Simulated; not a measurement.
# The cost of calculations on Ga2BSiH2F

Ga2BSiH2F has 7 atoms, and is taken here as neutral and with spin multiplicity 1. A run at the CCSD(T)/def2-SVP level (120 basis functions) finished in 18 s, on 2 threads of an Intel Xeon Platinum 8259CL (Cascade Lake).

Neighbour distances: Ga–Si 2.55 Å, Si–F 1.92 Å, B–Si 1.94 Å, B–H 1.20 to 1.21 Å. Single points, computed with an electronic-structure code. Hardware for each run: 2 threads of an Intel Xeon Platinum 8259CL (Cascade Lake).

| Method | Basis | Energy (hartree) | Correlation energy (hartree) | Wall time | Notes |
| --- | --- | --- | --- | --- | --- |
| MP2 | def2-TZVPP (228 functions) | −4261.63335 | −0.87256 | 14 s | 25 frozen orbitals |
| CCSD(T) | def2-SVP (120 functions) | −4260.81086 | −0.79819 | 18 s | 25 frozen orbitals |

No cost ratio is given, since the runs differ in settings.

The CCSD(T)/def2-SVP run was launched with `dft run input.yaml --threads 2 --pin off --max-ram 4350MiB --events-out events.jsonl --progress --plain --runs-dir runs`.

Times are wall-clock times, each measured once on a host shared with other jobs, which makes it rough. The program was a development build of December 2026, and later builds may differ in speed. Unless noted, its times include a search for a lower state from other starts. Results belong to these settings; their convergence is not shown here.
